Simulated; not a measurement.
# The cost of calculations on ZrN2H4Cl2

ZrN2H4Cl2 has 9 atoms, and is taken here as neutral and with spin multiplicity 3, which need not be its ground state. A run at the CCSD(T)/def2-SVP level (115 basis functions) took 2.0 min, on 2 threads of an Arm Neoverse V1. Every run below took under five minutes.

Neighbour distances: Zr–Cl 2.38 Å, Zr–N 2.01 to 2.02 Å, N–H 1.02 Å. Single points, run with an electronic-structure code. Settings: def2-TZVP (200 functions); unrestricted; no search from other starts; core potential. Each run used 4 threads of an Intel Xeon 6975P-C (Granite Rapids).
- PBE-D4 (started from an earlier run): 2.6 s; energy −1079.04310 hartree
- r²SCAN-D4 (started from an earlier run): 6.5 s; energy −1079.43331 hartree
- PBE0-D4: 9.5 s; energy −1079.08294 hartree

No ratio to PBE-D4 is drawn for r²SCAN-D4 or PBE0-D4, because of different settings or a start from an earlier run.

Another geometry was used too. Neighbour distances: Zr–Cl 2.38 Å, Zr–N 2.15 Å, N–H 1.02 Å. Single points, computed with an electronic-structure code. Settings: unrestricted; core potential. Hardware for each run: 2 threads of an Arm Neoverse V1.
- MP2 (def2-TZVPP, 258 functions; 12 frozen orbitals): 80 s; energy −1078.11625 hartree, correlation energy −1.12207 hartree
- CCSD(T) (def2-SVP, 115 functions; 12 frozen orbitals): 2.0 min; energy −1077.43092 hartree, correlation energy −0.89628 hartree

No ratio is drawn from the two times, since the runs differ in settings.

The CCSD(T)/def2-SVP run was launched with `dft run input.yaml --threads 2 --pin off --max-ram 5220MiB --events-out events.jsonl --progress --plain --runs-dir runs`.

Times are wall-clock times, each measured once on a shared host, where other jobs can slow it. The times of the program are those of a development build of December 2026. Unless noted, its times include a search for a lower state from other starts. The results hold for the settings shown, and need not be converged.
